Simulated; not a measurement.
# C2BSe: results and run times by method

C2BSe (SMILES [C]#CB=[Se]) has 4 atoms, and is taken here as neutral and with spin multiplicity 2. A run at the CCSD(T)/def2-SVP level (74 basis functions) finished in 34 s, on 1 thread of an Arm Neoverse V1. Every run below took under five minutes.

Neighbour distances: B–Se 1.77 Å, C–C 1.27 Å, B–C 1.43 Å. Single points, computed with an electronic-structure code. Settings: unrestricted. Each run used 1 thread of an Arm Neoverse V1.

| Method | Basis | Energy (hartree) | Correlation energy (hartree) | Dipole (D) | Wall time | Notes |
| --- | --- | --- | --- | --- | --- | --- |
| PBE0 | def2-TZVPD (168 functions) | −2502.07299 | – | 2.55 | 47 s | also forces |
| MP2 | def2-TZVPP (141 functions) | −2500.72764 | −0.55670 | – | 68 s | 12 frozen orbitals |
| CCSD(T) | def2-SVP (74 functions) | −2500.30903 | −0.54420 | – | 34 s | 12 frozen orbitals |

No ratio to PBE0/def2-TZVPD is drawn for MP2/def2-TZVPP or CCSD(T)/def2-SVP, since the runs differ in settings. ⟨S²⟩ of the unrestricted determinant reaches 1.64, against 0.75 for a pure spin state. The T1 diagnostic reaches 0.058, so coupled cluster is less dependable here than usual.

Another geometry was used too. Neighbour distances: B–Se 1.72 Å, C–C 1.22 Å, B–C 1.45 Å. Single point, run with an electronic-structure code. Settings: def2-SVP (74 functions); unrestricted; no search from other starts. r²SCAN-D4 took 5.4 s on 1 thread of an Arm Neoverse V1. Result: energy −2502.02217 hartree.

The CCSD(T)/def2-SVP run was launched with `dft run input.yaml --threads 1 --pin off --max-ram 2610MiB --events-out events.jsonl --progress --plain --runs-dir runs`.

Times are wall-clock times, each measured once on a shared host, where other jobs can slow it. The program was a development build of December 2026, and later builds may differ in speed. Unless noted, its times include a search for a lower state from other starts. Results belong to these settings; their convergence is not shown here.
